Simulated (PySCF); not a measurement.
C4H6NO at 2 levels of theory: results, times and hardware

C4H6NO (SMILES C[N+]#CCC=O) has 12 atoms, and is taken here with a charge of +1 and with spin multiplicity 1. A TDDFT calculation at the PBE0/def2-SVPD level (171 basis functions) took 17 s in PySCF, on 1 thread of an Intel Xeon Platinum 8559C (Emerald Rapids).

Neighbour distances: C–O 1.18 Å, C–N 1.15 to 1.37 Å, C–C 1.41 to 1.56 Å, C–H 1.09 to 1.10 Å. TDDFT calculations with polarisability, computed with PySCF 2.14.0 (with in-house routines). Settings: def2-SVPD (171 functions); density fitting.

Method  Lowest singlet excitation (eV)  HOMO–LUMO gap (eV)  Wall time  Hardware                                              Notes
LDA     3.88                            3.81                25 s       1 thread, Intel Xeon Platinum 8259CL (Cascade Lake)   1 singlet and 2 triplets
PBE0    4.57                            6.45                17 s       1 thread, Intel Xeon Platinum 8559C (Emerald Rapids)  6 singlets and 2 triplets

No cost ratio is given, since the runs differ in hardware and settings.

Times are wall-clock times, each measured once on a host shared with other jobs, which makes it rough. Results belong to these settings; their convergence is not shown here.
